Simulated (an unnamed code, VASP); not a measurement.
# Na3Ca: results and run times by method

The system is a crystal of composition Na3Ca.

Starting cell: 4 atoms, space group Pm-3m, edges of 5.340 Å, angles of 90°, 38.07 Å³ per atom. Relaxations of cell and atoms, run with VASP 6.6.1. Settings: no spin polarisation.

| Method | Basis | k mesh | Relaxed volume (Å³/atom) | Gap (eV) | Wall time | Hardware |
| --- | --- | --- | --- | --- | --- | --- |
| LDA | PAW (Ca_sv, Na_pv), 500 eV | 8×8×8 | 34.76 | none | 3.3 min | 1 MPI rank, AMD EPYC (Zen 5) |
| PBEsol | PAW (Ca_sv, Na_pv), 500 eV | 4×4×4 | 37.24 | none | 54 s | 1 MPI rank, Intel Xeon |
| r²SCAN | PAW (Ca_sv, Na_pv), 550 eV | 4×4×4 | 39.44 | none | 5.7 min | 1 MPI rank, AMD EPYC (Zen 5) |

No ratio to LDA is drawn for r²SCAN, since the runs differ in settings. The time of r²SCAN includes a first relaxation with PBE, which took 30 s.

Another cell: 4 atoms, space group Fm-3m, edges of 6.009 Å, angles of 60°, 38.35 Å³ per atom. Single point with forces, stress, bands on a path, DOS, populations and fields on a grid, computed with the unnamed code. Settings: plane waves to 420 eV with PAW; a 6×6×6 k mesh; no spin polarisation. HSE06 result: no gap, pressure 0.3 GPa.

The HSE06 run was launched with `dft run input.yaml --threads 2 --pin off --max-ram 5120MiB --backend cpu --events-out ev --progress --plain --runs-dir out`.

Times are wall-clock times, each measured once on a shared host, where other jobs can slow it. The unnamed code was a development build of December 2026. Results belong to these settings; their convergence is not shown here.
